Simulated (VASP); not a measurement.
# How long does r²SCAN take for MgTl2?

The system is a crystal of composition MgTl2. A run at the r²SCAN level (6 atoms, 6×6×4 k mesh) took 10 min in VASP, with 1 MPI rank on an Intel Xeon Platinum 8481C (Sapphire Rapids).

Starting cell: 6 atoms, space group P6_3/mmc, edges of 5.067, 5.067 and 8.101 Å, angles of 90°, 90° and 120°, 30.02 Å³ per atom. Relaxation of cell and atoms, computed with VASP 6.6.1. Settings: plane waves to 600 eV with PAW (Mg, Tl_d); a 12×12×6 k mesh; no spin polarisation. PBE took 82 min with 1 MPI rank on an Intel Xeon. Result: relaxed volume 30.30 Å³/atom, no gap.

Another cell: 6 atoms, space group P6_3/mmc, edges of 6.021, 6.021 and 7.865 Å, angles of 90°, 90° and 120°, 41.16 Å³ per atom. Single point with forces and stress, computed with VASP 6.6.1. Settings: plane waves to 520 eV with PAW (Mg, Tl_d); a 6×6×4 k mesh; no spin polarisation. r²SCAN took 10 min with 1 MPI rank on an Intel Xeon Platinum 8481C (Sapphire Rapids). Result: no gap, pressure −4.4 GPa.

The time of r²SCAN includes a first step with PBE, which took 2.2 min.

Each step of the r²SCAN run was launched with `mpirun -np 1 vasp_std > vasp.out`.

Times are wall-clock times, each measured once on a shared host, where other jobs can slow it. Results belong to these settings; their convergence is not shown here.
